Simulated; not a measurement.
# CH3FMgSi: results and run times by method

CH3FMgSi (SMILES FC=[SiH][MgH]) has 7 atoms, and is taken here as neutral and with spin multiplicity 1. A run at the CCSD(T)/def2-TZVPP level (178 basis functions) took 53 s, on 2 threads of an Intel Xeon Platinum 8259CL (Cascade Lake). Every run below took under a minute.

Neighbour distances include: Mg–Si 2.53 Å, Si–C 1.74 Å, C–F 1.34 Å, Si–H 1.49 Å. Single points, computed with an electronic-structure code. Settings: def2-TZVPP (178 functions). Each run used 2 threads of an Intel Xeon Platinum 8259CL (Cascade Lake).
- PBE-D4: 2.7 s; energy −628.89827 hartree
- r²SCAN-D4: 4.2 s; energy −629.19227 hartree
- B3LYP-D4: 3.7 s; energy −629.36517 hartree
- PBE0-D4: 3.2 s; energy −628.94113 hartree, HOMO–LUMO gap 4.38 eV
- ωB97M-V: 10 s; energy −629.22836 hartree
- CCSD(T) (8 frozen orbitals): 53 s; energy −628.36565 hartree, correlation energy −0.79441 hartree

At the same numerical settings on the same kind of machine, r²SCAN-D4 took about 1.5 times as long as PBE-D4, ωB97M-V about 3.7 times and CCSD(T) about 19 times.

The CCSD(T) run was launched with `dft run in.yaml --threads 2 --pin off --events-out ev --progress --plain --max-ram 4352MiB`.

Times are wall-clock times, each measured once on a host shared with other jobs, which makes it rough. The times of the program are those of a development build of December 2026. Unless noted, its times include a search for a lower state from other starts. The results hold for the settings shown, and need not be converged.
